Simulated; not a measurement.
# What r²SCAN and PBE0 cost for SiHSeOCl

SiHSeOCl (SMILES O[Si](Cl)=[Se]) has 5 atoms, and is taken here as neutral and with spin multiplicity 3, which need not be its ground state. A run at the PBE0/def2-TZVPD level (195 basis functions) took 95 s, on 2 threads of an Arm Neoverse V1.

Neighbour distances: Si–Se 2.06 Å, Si–Cl 2.06 Å, Si–O 1.64 Å, O–H 0.97 Å. Single point, run with an electronic-structure code. Settings: def2-TZVPD (195 functions); unrestricted. PBE0 took 95 s on 2 threads of an Arm Neoverse V1. Result: energy −3226.48457 hartree.

Another geometry was used too. Neighbour distances: Si–Se 2.09 Å, Si–Cl 2.01 Å, Si–O 1.60 Å, O–H 0.96 Å. Single point, computed with an electronic-structure code. Settings: def2-SVP (87 functions); unrestricted; no search from other starts. r²SCAN-D4 took 13 s on 2 threads of an Arm Neoverse V1. Result: energy −3226.36578 hartree.

The PBE0/def2-TZVPD run was launched with `dft run input.yaml --threads 2 --pin off --max-ram 4350MiB --events-out events.jsonl --progress --plain --runs-dir runs`.

Each time is the wall time of a single run on a shared host, where other jobs can slow it. The program was a development build of December 2026, and later builds may differ in speed. Unless noted, its times include a search for a lower state from other starts. Results belong to these settings; their convergence is not shown here.
